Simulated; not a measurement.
# Timings for C2Zr2: PBE, CCSD(T) and more

C2Zr2 has 4 atoms, and is taken here as neutral and with spin multiplicity 1. A run at the CCSD(T)/def2-TZVPP level (174 basis functions) finished in 62 s, on 4 threads of an Arm Neoverse V1, building on an earlier run. Every run below took under five minutes.

Neighbour distances: Zr–Zr 2.83 Å, Zr–C 1.97 Å. Single points, computed with an electronic-structure code. Settings: no search from other starts; core potential; started from an earlier run. Each run used 4 threads of an Arm Neoverse V1.

| Method | Basis | Energy (hartree) | Correlation energy (hartree) | HOMO–LUMO gap (eV) | Wall time | Notes |
| --- | --- | --- | --- | --- | --- | --- |
| PBE-D4 | def2-TZVP (142 functions) | −170.09062 | – | 0.61 | 1.6 s | also forces |
| r²SCAN-D4 | def2-TZVP (142 functions) | −170.13843 | – | 1.03 | 3.4 s |  |
| HF | def2-TZVP (142 functions) | −168.53715 | – | 5.81 | 0.65 s |  |
| PBE0-D4 | def2-TZVP (142 functions) | −170.01671 | – | 2.20 | 1.2 s |  |
| ωB97M-V | def2-TZVP (142 functions) | −169.91629 | – | 5.36 | 8.0 s |  |
| CCSD(T) | def2-TZVPP (174 functions) | −169.63963 | −1.09784 | – | 62 s | 2 frozen orbitals |

No ratio to PBE-D4/def2-TZVP is drawn for the higher levels, since the runs differ in settings.

The CCSD(T)/def2-TZVPP run was launched with `dft run in.yaml --threads 4 --pin off --events-out ev --progress --plain --max-ram 3916MiB`.

Each time is the wall time of a single run on a host shared with other jobs, which makes it rough. The program was a development build of December 2026, and later builds may differ in speed. Results belong to these settings; their convergence is not shown here.
